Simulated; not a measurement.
# NbMo3Te8: results and run times by method

The system is a crystal of composition NbMo3Te8. A run at the r²SCAN level (12 atoms, 12×12×2 k mesh) took 20 min, on 4 threads of an Intel Xeon at 2.7 GHz.

Cell: 12 atoms, space group P-6m2, edges of 3.590, 3.590 and 29.991 Å, angles of 90°, 90° and 120°, 27.90 Å³ per atom. Single points with forces, stress and populations, run with an electronic-structure code. Settings: spin-polarised. Hardware for each run: 4 threads of an Intel Xeon at 2.7 GHz.
- PBE (plane waves to 420 eV with PAW; 6×6×1 mesh): 43 s; no gap, pressure 0.0 GPa, largest force 0.014 eV/Å, net moment 0.45 μB
- r²SCAN (plane waves to 500 eV with PAW; 12×12×2 mesh; also bands on a path, DOS and fields on a grid): 20 min; no gap, pressure −0.6 GPa, largest force 0.206 eV/Å, net moment 0.88 μB

No ratio is drawn from the two times, since the runs differ in settings.

The r²SCAN run was launched with `dft run input.yaml --threads 4 --pin off --max-ram 8192MiB --backend cpu --events-out ev --progress --plain --runs-dir out`.

Each time is the wall time of a single run on a shared host, where other jobs can slow it. The program was a development build of December 2026, and later builds may differ in speed. With spin, its times can include a search for a lower state. Some runs may not have reached the lowest state. Results belong to these settings; their convergence is not shown here.
